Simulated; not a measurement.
# What LDA and r²SCAN cost for Ti16AlC16

The system is a supercell of composition Ti16AlC16. A run at the r²SCAN level (33 atoms, 3×3×3 k mesh) took 31 s, on 8 threads of an AMD EPYC 7R43 (Zen 3).

Cell: 33 atoms, edges of 7.504 Å, angles of 109.5°, 9.86 Å³ per atom. Single points with forces, run with an electronic-structure code. Settings: a 3×3×3 k mesh; no spin polarisation. Each one ran with 8 threads of an AMD EPYC 7R43 (Zen 3).

| Method | Basis | Gap (eV) | Largest force (eV/Å) | Wall time |
| --- | --- | --- | --- | --- |
| LDA | PAW (an earlier set), 420 eV | none | 0.053 | 14 s |
| PBEsol | PAW (an earlier set), 420 eV | none | 0.060 | 14 s |
| r²SCAN | PAW (an earlier set), 500 eV | none | 0.146 | 31 s |

No ratio to LDA is drawn for r²SCAN, since the runs differ in settings.

The r²SCAN run was launched with `dft run input.yaml --threads 8 --pin off --max-ram 19783MiB --backend cpu --events-out ev --progress --plain --runs-dir out`.

Each time is the wall time of a single run on a host shared with other jobs, which makes it rough. The program was a development build of December 2026, and later builds may differ in speed. Results belong to these settings; their convergence is not shown here.
